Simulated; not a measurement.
# The cost of calculations on Si2HF2

Si2HF2 (SMILES F[Si](F)=[SiH+]) has 5 atoms, and is taken here with a charge of +1 and with spin multiplicity 1. A run at the CCSD(T)/def2-TZVPP level (160 basis functions) finished in 17 s, on 2 threads of an Intel Xeon 6975P-C (Granite Rapids). Every run below took under a minute.

Neighbour distances: Si–Si 2.44 Å, Si–F 1.55 Å, Si–H 1.53 Å. Single points, computed with an electronic-structure code. Settings: def2-TZVPP (160 functions). Each run used 2 threads of an Intel Xeon 6975P-C (Granite Rapids).
- PBE-D4: 1.5 s; energy −778.65266 hartree
- r²SCAN-D4: 2.7 s; energy −778.99204 hartree
- B3LYP-D4: 2.0 s; energy −779.17810 hartree
- PBE0-D4: 1.8 s; energy −778.69727 hartree, HOMO–LUMO gap 4.32 eV
- ωB97M-V: 5.5 s; energy −779.05491 hartree
- CCSD(T) (12 frozen orbitals): 17 s; energy −777.94331 hartree, correlation energy −0.72867 hartree

With matching settings and hardware, r²SCAN-D4 took about 1.9 times as long as PBE-D4, ωB97M-V about 3.8 times and CCSD(T) about 11 times.

The CCSD(T) run was launched with `dft run in.yaml --threads 2 --pin off --events-out ev --progress --plain --max-ram 4352MiB`.

Each time is the wall time of a single run on a shared host, where other jobs can slow it. The times of the program are those of a development build of December 2026. Unless noted, its times include a search for a lower state from other starts. Results belong to these settings; their convergence is not shown here.
